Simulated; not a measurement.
# How long does HSE06 take for Ga12O18F?

The system is a supercell of composition Ga12O18F. A run at the HSE06 level (31 atoms, 1×1×1 shifted k mesh) took 65 s, on 8 threads of an Intel Xeon Platinum 8375C (Ice Lake). Every run below took under five minutes.

Cell: 31 atoms, edges of 9.250, 5.877 and 6.416 Å, angles of 103.3°, 103.9° and 90°, 10.61 Å³ per atom. Single points with forces, computed with an electronic-structure code. Settings: spin-polarised; total moment held. Each one ran with 8 threads of an Intel Xeon Platinum 8375C (Ice Lake).
- LDA (plane waves to 420 eV with PAW (an earlier set); 1×1×1 shifted mesh): 4.4 s; gap 0.55 eV, largest force 0.291 eV/Å, net moment 1.00 μB
- PBE (plane waves to 420 eV with PAW (an earlier set); 2×2×2 shifted mesh): 11 s; gap 0.58 eV, largest force 0.086 eV/Å, net moment 1.00 μB
- r²SCAN (plane waves to 500 eV with PAW (an earlier set); 1×1×1 shifted mesh): 8.9 s; gap 1.15 eV, largest force 0.320 eV/Å, net moment 1.00 μB
- HSE06 (plane waves to 420 eV with PAW (an earlier set); 1×1×1 shifted mesh): 65 s; gap 2.55 eV, largest force 0.602 eV/Å, net moment 1.00 μB

No ratio to PBE is drawn for r²SCAN or HSE06, since the runs differ in settings. The gap is 2.00 eV wider with HSE06 than with LDA. At one k point in this cell, the results of HSE06 may be off.

The HSE06 run was launched with `dft run input.yaml --threads 8 --pin off --max-ram 18841MiB --backend cpu --events-out ev --progress --plain --runs-dir out`.

Each time is the wall time of a single run on a host shared with other jobs, which makes it rough. The times of the program are those of a development build of December 2026. With spin, its times can include a search for a lower state. Gaps lie between the cell's highest filled and lowest empty level on the k mesh. The 1×1×1 mesh is coarse, and a denser one would cost more. The results hold for the settings shown, and need not be converged.
